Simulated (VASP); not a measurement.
# How long does r²SCAN take for SrZr5O?

The system is a crystal of composition SrZr5O. A run at the r²SCAN level (7 atoms, 8×8×6 k mesh) took 46 min in VASP, with 1 MPI rank on an AMD EPYC (Zen 5).

Cell: 7 atoms, space group Cmmm, edges of 5.218, 5.218 and 6.612 Å, angles of 90°, 90° and 121.3°, 21.98 Å³ per atom. Single points with forces and stress, computed with VASP 6.6.1. Settings: an 8×8×6 k mesh; no spin polarisation.

| Method | Basis | Gap (eV) | Pressure (GPa) | Largest force (eV/Å) | Wall time | Hardware |
| --- | --- | --- | --- | --- | --- | --- |
| PBE | PAW (O, Sr_sv, Zr_sv), 600 eV | none | 0.1 | 0.017 | 12 min | 1 MPI rank, Intel Xeon |
| r²SCAN | PAW (O, Sr_sv, Zr_sv), 660 eV | none | −0.2 | 0.079 | 46 min | 1 MPI rank, AMD EPYC (Zen 5) |

No cost ratio is given, since the runs differ in hardware and settings. The time of r²SCAN includes a first step with PBE, which took 12 min.

Each step of the r²SCAN run was launched with `mpirun -np 1 vasp_std > vasp.out`.

Times are wall-clock times, each measured once on a host shared with other jobs, which makes it rough. The results hold for the settings shown, and need not be converged.
